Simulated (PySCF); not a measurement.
AlBrCl2: results and run times by method

The system is AlBrCl2 in a periodic box. A run at the G₀W₀@PBE0 level (4 atoms, 1×1×1 k mesh) finished in 38 s in PySCF, on 2 threads of an Intel Xeon at 2.7 GHz, building on an earlier run. Every run below took under a minute.

Cell: 4 atoms, edges of 12.000, 12.000 and 13.000 Å, angles of 90°. Single points, run with PySCF 2.14.0. Settings: Gaussian basis 6-31g* (all-electron); a 1×1×1 k mesh; no spin polarisation; integrals read from an earlier run. Each one ran with 2 threads of an Intel Xeon at 2.7 GHz.

Method     Gap (eV)  Correlation energy (eV/atom)  Wall time  Notes
RPA@PBE    –         −5.630                        52 s       24 frozen bands; time includes a second solve with a finite-size correction
G₀W₀@PBE0  10.94     –                             38 s       24 frozen bands

No ratio is drawn from the two times, because of a start from an earlier run. The 10.94 eV of G₀W₀@PBE0 is a quasiparticle gap; its starting point has 7.21 eV.

The G₀W₀@PBE0 run was launched with:
    OMP_NUM_THREADS=2 python -u run.py > log

Each time is the wall time of a single run on a host shared with other jobs, which makes it rough. Gaps lie between the cell's highest filled and lowest empty level on the k mesh. Results belong to these settings; their convergence is not shown here.
